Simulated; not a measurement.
# The cost of calculations on Hf31AsO64

The system is a supercell of composition Hf31AsO64. A run at the HSE06 level (96 atoms, 1×1×1 k mesh) needed 76 s, on one NVIDIA H100 GPU and 4 threads of an AMD EPYC 7R13 (Zen 3), building on an earlier run. Every run below took under five minutes.

Cell: 96 atoms, edges of 10.589, 11.438 and 10.203 Å, angles of 90°, 90° and 62.4°, 11.41 Å³ per atom. Single points with forces, run with an electronic-structure code. Settings: spin-polarised; total moment held. Each one ran with one NVIDIA H100 GPU and 4 threads of an AMD EPYC 7R13 (Zen 3).

| Method | Basis | k mesh | Gap (eV) | Largest force (eV/Å) | Net moment (μB) | Wall time | Notes |
| --- | --- | --- | --- | --- | --- | --- | --- |
| PBE | PAW (an earlier set), 420 eV | 2×2×2 shifted | 0.46 | 0.049 | 1.00 | 38 s | started from an earlier run; also populations, field gradients and analysis of states |
| r²SCAN | PAW (an earlier set), 500 eV | 1×1×1 | 0.91 | 0.685 | 1.00 | 6.5 s |  |
| HSE06 | PAW (an earlier set), 420 eV | 1×1×1 | 1.67 | 0.894 | 1.00 | 76 s | started from an earlier run; also populations, field gradients and analysis of states |

No ratio to PBE is drawn for r²SCAN or HSE06, since the runs differ in settings.

Times are wall-clock times, each measured once on a host shared with other jobs, which makes it rough. Other jobs may have used the GPU too. The times of the program are those of a development build of December 2026. With spin, its times can include a search for a lower state. Gaps lie between the cell's highest filled and lowest empty level on the k mesh. The results hold for the settings shown, and need not be converged.
